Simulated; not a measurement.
# How long does r²SCAN take for C3H9NaSi?

C3H9NaSi (SMILES CC[Si+](C)[NaH-]) has 14 atoms, and is taken here as neutral and with spin multiplicity 1. A run at the r²SCAN-D4/def2-SVP level (120 basis functions) finished in 7.2 s, on 2 threads of an Intel Xeon at 2.5 GHz (Skylake/Cascade Lake). Every run below took under ten seconds.

Neighbour distances include: Na–Si 2.79 Å, Si–C 1.91 Å, C–C 1.53 Å, Na–H 1.61 Å. Single points, computed with an electronic-structure code. Each run used 2 threads of an Intel Xeon at 2.5 GHz (Skylake/Cascade Lake).
- r²SCAN-D4 (def2-SVP, 120 functions; no search from other starts): 7.2 s; energy −571.03859 hartree
- HF (STO-3G, 42 functions): 0.62 s; energy −562.77403 hartree

No ratio is drawn from the two times, since the runs differ in settings.

The r²SCAN-D4/def2-SVP run was launched with `dft run input.yaml --threads 2 --pin off --max-ram 4350MiB --events-out events.jsonl --progress --plain --runs-dir runs`.

Times are wall-clock times, each measured once on a shared host, where other jobs can slow it. The program was a development build of December 2026, and later builds may differ in speed. Unless noted, its times include a search for a lower state from other starts. Results belong to these settings; their convergence is not shown here.
